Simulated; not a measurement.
# The cost of calculations on C3H4F2O3Ti

C3H4F2O3Ti (SMILES [OH][Ti-]1([F])([F])[O]C=CC=[O+]1) has 13 atoms, and is taken here as neutral and with spin multiplicity 1. A run at the CCSD(T)/def2-TZVPP level (368 basis functions) needed 26 s, on one NVIDIA H100 GPU and 4 threads of an AMD EPYC 7R13 (Zen 3).

Neighbour distances include: Ti–F 1.76 to 1.77 Å, Ti–O 1.79 to 2.05 Å, C–O 1.25 to 1.27 Å, C–C 1.38 to 1.40 Å. Single points, computed with an electronic-structure code. Each one ran with one NVIDIA H100 GPU and 4 threads of an AMD EPYC 7R13 (Zen 3).

| Method | Basis | Energy (hartree) | Correlation energy (hartree) | HOMO–LUMO gap (eV) | Dipole (D) | Wall time | Notes |
| --- | --- | --- | --- | --- | --- | --- | --- |
| BLYP-D4 | def2-TZVPP (368 functions) | −1392.04555 | – | 3.26 | – | 4.6 s |  |
| revPBE-D4 | def2-TZVPP (368 functions) | −1391.83017 | – | 3.31 | – | 4.3 s |  |
| B97M-V | def2-TZVPP (368 functions) | −1391.71355 | – | 3.65 | – | 7.5 s |  |
| r²SCAN-D4 | def2-TZVPP (368 functions) | −1391.79061 | – | 3.61 | 4.36 | 5.5 s | also forces |
| CAM-B3LYP-D4 | def2-TZVPP (368 functions) | −1391.91730 | – | 7.65 | – | 7.0 s |  |
| HSE06-D4 | def2-TZVPP (368 functions) | −1391.25360 | – | 4.52 | – | 7.0 s |  |
| PBE0-D4 | def2-TZVPP (368 functions) | −1391.28663 | – | 5.29 | – | 8.0 s |  |
| B2PLYP | def2-TZVPP (368 functions) | −1391.54566 | – | – | – | 7.0 s | 13 frozen orbitals |
| MP2 | def2-QZVPP (669 functions) | −1390.59335 | −2.26717 | – | – | 6.5 s | 13 frozen orbitals |
| RPA@PBE | def2-TZVPP (368 functions) | −1391.32380 | −3.22251 | – | – | 12 s | 13 frozen orbitals |
| CCSD(T) | def2-TZVPP (368 functions) | −1390.48884 | −2.20191 | – | – | 26 s | 13 frozen orbitals |

No ratio to BLYP-D4/def2-TZVPP is drawn for the higher levels, because of different settings or a GPU on a shared host.

The CCSD(T)/def2-TZVPP run was launched with `dft run in.yaml --threads 4 --pin off --events-out ev --progress --plain --max-ram 66560MiB --backend cuda --devices 0, --max-vram 37GiB`.

Each time is the wall time of a single run on a host shared with other jobs, which makes it rough. Other jobs may have used the GPU too. The times of the program are those of a development build of December 2026. Unless noted, its times include a search for a lower state from other starts. Results belong to these settings; their convergence is not shown here.
